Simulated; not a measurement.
What PBE and PBE0 cost for Ga5N4H16

Ga5N4H16 has 25 atoms, and is taken here with a charge of −1 and with spin multiplicity 3, which need not be its ground state. A run at the PBE0-D4/def2-TZVP level (460 basis functions) finished in 18 s, on one NVIDIA H100 GPU and 2 threads of an AMD EPYC 7R13 (Zen 3). Every run below took under a minute.

Neighbour distances: Ga–N 1.96 to 2.02 Å, Ga–H 1.58 to 1.59 Å, N–H 1.02 to 1.03 Å. Single points, computed with an electronic-structure code. Settings: def2-TZVP (460 functions); unrestricted; no search from other starts; density fitting. Each run used one NVIDIA H100 GPU and 2 threads of an AMD EPYC 7R13 (Zen 3).

Method   Energy (hartree)  Wall time  Notes
PBE-D4   −9851.36140       9.0 s      started from an earlier run
PBE0-D4  −9851.55583       18 s

No ratio is drawn from the two times, since the runs differ in settings. The highest filled level lies above zero in at least one run, where the extra charge is then held only by the finite basis.

The PBE0-D4 run was launched with:
    dft run in.yaml --threads 2 --pin off --events-out ev --progress --plain --max-ram 22528MiB --backend cuda --devices 0, --max-vram 18GiB

Times are wall-clock times, each measured once on a host shared with other jobs, which makes it rough. Other jobs may have used the GPU too. The program was a development build of December 2026, and later builds may differ in speed. The results hold for the settings shown, and need not be converged.
